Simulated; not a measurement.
What r²SCAN and CCSD(T) cost for C4H3BBrF

C4H3BBrF (SMILES FC1=CC=CB1Br) has 10 atoms, and is taken here as neutral and with spin multiplicity 1. A run at the CCSD(T)/def2-SVP level (131 basis functions) finished in 42 s, on 2 threads of an Intel Xeon Platinum 8259CL (Cascade Lake). Every run below took under a minute.

Neighbour distances include: B–Br 1.90 Å, C–F 1.33 Å, C–C 1.34 to 1.51 Å, B–C 1.56 to 1.60 Å. Single points, run with an electronic-structure code. Hardware for each run: 2 threads of an Intel Xeon Platinum 8259CL (Cascade Lake).

Method   Basis                       Energy (hartree)  Correlation energy (hartree)  Wall time  Notes
MP2      def2-TZVPP (276 functions)  −2851.07520       −1.22644                      19 s       15 frozen orbitals
CCSD(T)  def2-SVP (131 functions)    −2850.28361       −1.06912                      42 s       15 frozen orbitals

No ratio is drawn from the two times, since the runs differ in settings.

Another geometry was used too. Neighbour distances include: B–Br 1.85 Å, C–F 1.35 Å, C–C 1.34 to 1.48 Å, B–C 1.56 to 1.59 Å. Single point, run with an electronic-structure code. Settings: def2-SVP (131 functions); no search from other starts. r²SCAN-D4 took 3.0 s on 2 threads of an Intel Xeon Platinum 8259CL (Cascade Lake). Result: energy −2852.38011 hartree, HOMO–LUMO gap 1.78 eV.

The CCSD(T)/def2-SVP run was launched with:
    dft run input.yaml --threads 2 --pin off --max-ram 5220MiB --events-out events.jsonl --progress --plain --runs-dir runs

Times are wall-clock times, each measured once on a host shared with other jobs, which makes it rough. The times of the program are those of a development build of December 2026. Unless noted, its times include a search for a lower state from other starts. Results belong to these settings; their convergence is not shown here.
